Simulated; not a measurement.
# Si5NH15O: results and run times by method

Si5NH15O has 22 atoms, and is taken here as neutral and with spin multiplicity 1. A run at the CCSD(T)/def2-TZVPP level (482 basis functions) finished in 26 s, on one NVIDIA H100 GPU and 4 threads of an AMD EPYC 7R13 (Zen 3).

Neighbour distances: Si–Si 2.34 to 2.35 Å, Si–O 1.65 Å, Si–H 1.48 to 1.50 Å, N–H 1.01 Å. No bond of normal length joins Si5H12O and NH3, which come within 2.79 Å. The geometry need not be a minimum. Single points, computed with an electronic-structure code.

| Method | Basis | Energy (hartree) | Correlation energy (hartree) | HOMO–LUMO gap (eV) | Wall time | Hardware | Notes |
| --- | --- | --- | --- | --- | --- | --- | --- |
| BLYP-D4 | def2-TZVPP (482 functions) | −1586.60188 | – | – | 8.5 s | 1 × NVIDIA H100 + 4 threads, AMD EPYC 7R13 (Zen 3) |  |
| PBE-D4 | def2-TZVPP (482 functions) | −1585.72812 | – | – | 7.5 s | 1 × NVIDIA H100 + 4 threads, AMD EPYC 7R13 (Zen 3) |  |
| B97M-V | def2-TZVPP (482 functions) | −1586.24109 | – | – | 7.0 s | 1 × NVIDIA H100 + 4 threads, AMD EPYC 7R13 (Zen 3) |  |
| r²SCAN-D4 | def2-TZVPP (482 functions) | −1586.43580 | – | – | 6.5 s | 1 × NVIDIA H100 + 4 threads, AMD EPYC 7R13 (Zen 3) |  |
| HF | STO-3G (70 functions) | −1564.36516 | – | – | 1.1 s | 4 threads, AMD EPYC 7R13 (Zen 3) |  |
| B3LYP-D4 | def2-TZVPP (482 functions) | −1586.79389 | – | – | 5.5 s | 1 × NVIDIA H100 + 4 threads, AMD EPYC 7R13 (Zen 3) |  |
| PBE0-D4 | def2-TZVPP (482 functions) | −1585.88766 | – | 6.48 | 8.0 s | 1 × NVIDIA H100 + 4 threads, AMD EPYC 7R13 (Zen 3) |  |
| ωB97M-V | def2-TZVPP (482 functions) | −1586.44327 | – | – | 8.0 s | 1 × NVIDIA H100 + 4 threads, AMD EPYC 7R13 (Zen 3) |  |
| PBE-QIDH | def2-TZVPP (482 functions) | −1585.42884 | – | – | 9.0 s | 1 × NVIDIA H100 + 4 threads, AMD EPYC 7R13 (Zen 3) | 27 frozen orbitals |
| MP2 | def2-QZVPP (914 functions) | −1584.13857 | −1.18950 | – | 9.0 s | 1 × NVIDIA H100 + 4 threads, AMD EPYC 7R13 (Zen 3) | 27 frozen orbitals |
| RPA@PBE | def2-TZVPP (482 functions) | −1584.80922 | −2.02454 | – | 7.5 s | 1 × NVIDIA H100 + 4 threads, AMD EPYC 7R13 (Zen 3) | 27 frozen orbitals |
| CCSD(T) | def2-TZVPP (482 functions) | −1584.16113 | −1.26378 | – | 26 s | 1 × NVIDIA H100 + 4 threads, AMD EPYC 7R13 (Zen 3) | 27 frozen orbitals |

No ratio to PBE-D4/def2-TZVPP is drawn for the higher levels, because of different settings or a GPU on a shared host. A busy host probably lengthened several of these runs.

The CCSD(T)/def2-TZVPP run was launched with `dft run in.yaml --threads 4 --pin off --events-out ev --progress --plain --max-ram 66560MiB --backend cuda --devices 0, --max-vram 37GiB`.

Each time is the wall time of a single run on a host shared with other jobs, which makes it rough. Other jobs may have used the GPU too. The times of the program are those of a development build of December 2026. Unless noted, its times include a search for a lower state from other starts. Results belong to these settings; their convergence is not shown here.
